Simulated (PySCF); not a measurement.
How long does PBE0 take for C6H14O2SSi3?

C6H14O2SSi3 (SMILES CS[Si](C)(O[SiH2][SiH3])c1ccco1) has 26 atoms, and is taken here as neutral and with spin multiplicity 1. An NMR calculation at the PBE0/pcSseg-1 level (302 basis functions) took 50 s in PySCF, on 2 threads of an Intel Xeon 6975P-C (Granite Rapids).

Neighbour distances include: Si–S 2.14 Å, Si–Si 2.35 Å, C–S 1.82 Å, Si–O 1.66 to 1.67 Å. NMR calculations, run with PySCF 2.14.0 (with in-house routines). Settings: pcSseg-1 (302 functions); density fitting. Each one ran with 2 threads of an Intel Xeon 6975P-C (Granite Rapids).

Method   Mean C shielding (ppm)  Mean H shielding (ppm)  HOMO–LUMO gap (eV)  Wall time  Notes
PBE0     89.5                    27.81                   6.16                50 s       also field gradients
ωB97X-D  88.8                    27.95                   9.71                62 s

No ratio is drawn from the two times, since the runs differ in settings.

Times are wall-clock times, each measured once on a host shared with other jobs, which makes it rough. Results belong to these settings; their convergence is not shown here.
